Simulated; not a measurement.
CH7AlSSi at 2 levels of theory: results, times and hardware

CH7AlSSi (SMILES [AlH2][S]C[SiH3]) has 11 atoms, and is taken here as neutral and with spin multiplicity 1. A run at the r²SCAN-D4/def2-SVP level (103 basis functions) needed 2.1 s, on 2 threads of an Arm Neoverse V1.

Neighbour distances include: Al–S 2.19 Å, C–S 1.86 Å, Si–C 1.90 Å, Si–H 1.46 to 1.49 Å. Single points, run with an electronic-structure code. Each run used 2 threads of an Arm Neoverse V1.

Method     Basis                     Energy (hartree)  Wall time  Notes
r²SCAN-D4  def2-SVP (103 functions)  −971.99985        2.1 s      no search from other starts
HF         STO-3G (39 functions)     −959.29324        0.16 s

No cost ratio is given, since the runs differ in settings.

The r²SCAN-D4/def2-SVP run was launched with:
    dft run input.yaml --threads 2 --pin off --max-ram 4350MiB --events-out events.jsonl --progress --plain --runs-dir runs

Times are wall-clock times, each measured once on a shared host, where other jobs can slow it. The program was a development build of December 2026, and later builds may differ in speed. Unless noted, its times include a search for a lower state from other starts. The results hold for the settings shown, and need not be converged.
